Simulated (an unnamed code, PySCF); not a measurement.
# The cost of calculations on C2H9InOSi

C2H9InOSi (SMILES [CH3][In]([CH3])[O][SiH3]) has 14 atoms, and is taken here as neutral and with spin multiplicity 1. A run at the CCSD(T)/def2-TZVPP level (311 basis functions) needed 12 s in the unnamed code, on one NVIDIA H100 GPU and 2 threads of an AMD EPYC 7R13 (Zen 3).

Neighbour distances include: In–O 2.02 Å, In–C 2.13 to 2.14 Å, Si–O 1.62 Å, Si–H 1.49 to 1.50 Å. Single points, computed with the unnamed code. Settings: core potential. Each run used one NVIDIA H100 GPU and 2 threads of an AMD EPYC 7R13 (Zen 3).

| Method | Basis | Energy (hartree) | Correlation energy (hartree) | HOMO–LUMO gap (eV) | Dipole (D) | Wall time | Notes |
| --- | --- | --- | --- | --- | --- | --- | --- |
| LDA | def2-TZVPP (311 functions) | −633.79052 | – | 4.36 | – | 2.8 s |  |
| BLYP-D4 | def2-TZVPP (311 functions) | −636.51307 | – | 4.38 | – | 4.1 s |  |
| B97M-V | def2-TZVPP (311 functions) | −636.51445 | – | 4.84 | – | 6.0 s |  |
| r²SCAN-D4 | def2-TZVPP (311 functions) | −636.56550 | – | 5.03 | 3.64 | 6.5 s | also forces |
| HSE06-D4 | def2-TZVPP (311 functions) | −636.28860 | – | 5.75 | – | 2.5 s |  |
| LC-ωPBE | def2-TZVPP (311 functions) | −636.45686 | – | 11.04 | – | 3.3 s |  |
| PBE0-D4 | def2-TZVPP (311 functions) | −636.30608 | – | 6.51 | – | 4.1 s |  |
| PBE-QIDH | def2-TZVPP (311 functions) | −635.99358 | – | – | – | 6.0 s | 12 frozen orbitals |
| MP2 | def2-QZVPP (593 functions) | −635.39193 | −1.25934 | – | – | 7.5 s | 12 frozen orbitals |
| RPA@PBE | def2-TZVPP (311 functions) | −635.68869 | −1.64779 | – | – | 7.0 s | 12 frozen orbitals |
| CCSD(T) | def2-TZVPP (311 functions) | −635.21098 | −1.09734 | – | – | 12 s | 12 frozen orbitals |

No ratio to LDA/def2-TZVPP is drawn for the higher levels, because of different settings or a GPU on a shared host.

Neighbour distances include: In–O 2.02 Å, In–C 2.13 to 2.14 Å, Si–O 1.62 Å, Si–H 1.49 to 1.50 Å. Single points, run with PySCF 2.14.0. Settings: density fitting; core potential. Hardware for each run: 2 threads of an Intel Xeon 6975P-C (Granite Rapids).

| Method | Basis | Energy (hartree) | Correlation energy (hartree) | HOMO–LUMO gap (eV) | Dipole (D) | Notes |
| --- | --- | --- | --- | --- | --- | --- |
| PBE-D4 | def2-TZVPP (311 functions) | −636.26087 | – | 4.45 | 3.56 |  |
| r²SCAN-D4 | def2-TZVPP (311 functions) | −636.56569 | – | 5.02 | 3.63 |  |
| ωB97M-V | def2-TZVPP (311 functions) | −636.45196 | – | 10.04 | 3.63 |  |
| PBE-QIDH | def2-TZVPP (311 functions) | −635.99356 | – | – | – | 12 frozen orbitals |
| MP2 | def2-TZVPP (311 functions) | −635.13324 | −1.01957 | – | – | 12 frozen orbitals |
| CCSD(T) | def2-SVP (131 functions) | −634.56399 | −0.75295 | – | – | 12 frozen orbitals |

The CCSD(T)/def2-TZVPP run was launched with `dft run in.yaml --threads 2 --pin off --events-out ev --progress --plain --max-ram 32768MiB --backend cuda --devices 0, --max-vram 18GiB`.

Each time is the wall time of a single run on a shared host, where other jobs can slow it. Other jobs may have used the GPU too. The times of the unnamed code are those of a development build of December 2026. Unless noted, its times include a search for a lower state from other starts. Results belong to these settings; their convergence is not shown here.
